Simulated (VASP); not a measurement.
# CaZn3: results and run times by method

The system is a crystal of composition CaZn3. A relaxation of cell and atoms at the r²SCAN level (4 atoms, 5×5×5 k mesh) finished in 5.0 min in VASP, with 1 MPI rank on an AMD EPYC (Zen 5). Every run below took under ten minutes.

Starting cell: 4 atoms, space group Pm-3m, edges of 4.490 Å, angles of 90°, 22.63 Å³ per atom. Relaxations of cell and atoms, run with VASP 6.6.1. Settings: no spin polarisation. Hardware for each run: 1 MPI rank on an AMD EPYC (Zen 5).

| Method | Basis | k mesh | Relaxed volume (Å³/atom) | Gap (eV) | Wall time |
| --- | --- | --- | --- | --- | --- |
| LDA | PAW (Ca_sv, Zn), 500 eV | 6×6×6 | 18.11 | none | 1.8 min |
| PBEsol | PAW (Ca_sv, Zn), 500 eV | 10×10×10 | 19.05 | none | 4.8 min |
| r²SCAN | PAW (Ca_sv, Zn), 550 eV | 5×5×5 | 19.65 | none | 5.0 min |

No ratio to LDA is drawn for r²SCAN, since the runs differ in settings. The time of r²SCAN includes a first relaxation with PBE, which took 63 s.

Each step of the r²SCAN run was launched with `mpirun -np 1 vasp_std > vasp.out`.

Each time is the wall time of a single run on a shared host, where other jobs can slow it. Results belong to these settings; their convergence is not shown here.
